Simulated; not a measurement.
# What PBE and CCSD(T) cost for CH3FSi2

CH3FSi2 has 7 atoms, and is taken here as neutral and with spin multiplicity 1. A run at the CCSD(T)/def2-TZVPP level (188 basis functions) needed 30 s, on 2 threads of an Intel Xeon Platinum 8375C (Ice Lake). Every run below took under a minute.

Neighbour distances include: Si–Si 2.37 Å, Si–F 1.62 Å, Si–C 1.73 Å, Si–H 1.49 Å. Single points, computed with an electronic-structure code. Settings: def2-TZVPP (188 functions). Each run used 2 threads of an Intel Xeon Platinum 8375C (Ice Lake).

| Method | Energy (hartree) | Correlation energy (hartree) | HOMO–LUMO gap (eV) | Wall time | Notes |
| --- | --- | --- | --- | --- | --- |
| PBE-D4 | −718.34100 | – | – | 1.6 s |  |
| r²SCAN-D4 | −718.65573 | – | – | 2.7 s |  |
| B3LYP-D4 | −718.83180 | – | – | 2.3 s |  |
| PBE0-D4 | −718.38981 | – | 3.52 | 2.4 s |  |
| ωB97M-V | −718.69178 | – | – | 6.5 s |  |
| CCSD(T) | −717.64505 | −0.69652 | – | 30 s | 12 frozen orbitals |

With matching settings and hardware, r²SCAN-D4 took about 1.7 times as long as PBE-D4, ωB97M-V about 4.2 times and CCSD(T) about 19 times.

The CCSD(T) run was launched with `dft run in.yaml --threads 2 --pin off --events-out ev --progress --plain --max-ram 4352MiB`.

Each time is the wall time of a single run on a host shared with other jobs, which makes it rough. The times of the program are those of a development build of December 2026. Unless noted, its times include a search for a lower state from other starts. Results belong to these settings; their convergence is not shown here.
